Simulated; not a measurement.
# C4H4BrF3 at 2 levels of theory: results, times and hardware

C4H4BrF3 (SMILES FC(F)C=CC(F)Br) has 12 atoms, and is taken here as neutral and with spin multiplicity 1. A run at the r²SCAN-D4/def2-SVP level (150 basis functions) needed 2.3 s, on 4 threads of an Arm Neoverse V1. Every run below took under ten seconds.

Neighbour distances: C–Br 1.99 Å, C–F 1.35 to 1.36 Å, C–C 1.32 to 1.50 Å, C–H 1.08 to 1.10 Å. Single points, computed with an electronic-structure code. Hardware for each run: 4 threads of an Arm Neoverse V1.

| Method | Basis | Energy (hartree) | Wall time | Notes |
| --- | --- | --- | --- | --- |
| r²SCAN-D4 | def2-SVP (150 functions) | −3027.60000 | 2.3 s | no search from other starts |
| HF | STO-3G (57 functions) | −2990.68091 | 0.26 s |  |

No cost ratio is given, since the runs differ in settings.

The r²SCAN-D4/def2-SVP run was launched with `dft run input.yaml --threads 4 --pin off --max-ram 7830MiB --events-out events.jsonl --progress --plain --runs-dir runs`.

Times are wall-clock times, each measured once on a shared host, where other jobs can slow it. The program was a development build of December 2026, and later builds may differ in speed. Unless noted, its times include a search for a lower state from other starts. Results belong to these settings; their convergence is not shown here.
